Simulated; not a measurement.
# CH6ClNOSi at 2 levels of theory: results, times and hardware

CH6ClNOSi has 11 atoms, and is taken here with a charge of −1 and with spin multiplicity 2. A run at the BHLYP-D4/cc-pVTZ-DK level (242 basis functions) finished in 11 s, on 4 threads of an Arm Neoverse V2. Every run below took under five minutes.

Neighbour distances include: C–Cl 1.85 Å, Si–N 1.73 Å, Si–C 1.90 Å, C–O 1.37 Å. Single points with forces, run with an electronic-structure code. Settings: cc-pVTZ-DK (242 functions); unrestricted. Hardware for each run: 4 threads of an Arm Neoverse V2.
- B97M-V: 93 s; energy −923.33094 hartree
- BHLYP-D4 (density fitting): 11 s; energy −923.47493 hartree

No cost ratio is given, since the runs differ in settings.

The BHLYP-D4 run was launched with `dft run in.yaml --threads 4 --pin off --events-out ev --progress --plain --max-ram 10444MiB`.

Times are wall-clock times, each measured once on a shared host, where other jobs can slow it. The times of the program are those of a development build of December 2026. Unless noted, its times include a search for a lower state from other starts. Results belong to these settings; their convergence is not shown here.
